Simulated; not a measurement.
# Si3Cl4: results and run times by method

Si3Cl4 has 7 atoms, and is taken here as neutral and with spin multiplicity 1. A run at the CCSD(T)/def2-SVP level (126 basis functions) took 8.5 s, on 4 threads of an Arm Neoverse V1, building on an earlier run. Every run below took under a minute.

Neighbour distances: Si–Cl 2.06 to 2.51 Å, Si–Si 2.25 to 2.46 Å. Single points, run with an electronic-structure code. Settings: no search from other starts; started from an earlier run. Hardware for each run: 4 threads of an Arm Neoverse V1.

| Method | Basis | Energy (hartree) | Correlation energy (hartree) | HOMO–LUMO gap (eV) | Dipole (D) | Wall time | Notes |
| --- | --- | --- | --- | --- | --- | --- | --- |
| PBE-D4 | def2-TZVP (259 functions) | −2708.33999 | – | 2.17 | 0.66 | 4.4 s | also forces |
| revPBE-D4 | def2-TZVP (259 functions) | −2709.02432 | – | 2.20 | – | 3.6 s |  |
| r²SCAN-D4 | def2-TZVP (259 functions) | −2709.30958 | – | 2.46 | – | 8.0 s |  |
| PBE0-D4 | def2-TZVP (259 functions) | −2708.55284 | – | 3.89 | – | 7.5 s |  |
| ωB97X-V | def2-TZVP (259 functions) | −2709.07491 | – | 7.99 | – | 16 s |  |
| CCSD(T) | def2-SVP (126 functions) | −2704.91933 | −0.88011 | – | – | 8.5 s | 35 frozen orbitals |

No ratio to PBE-D4/def2-TZVP is drawn for the higher levels, since the runs differ in settings.

The CCSD(T)/def2-SVP run was launched with `dft run in.yaml --threads 4 --pin off --events-out ev --progress --plain --max-ram 4787MiB`.

Times are wall-clock times, each measured once on a host shared with other jobs, which makes it rough. The times of the program are those of a development build of December 2026. The results hold for the settings shown, and need not be converged.
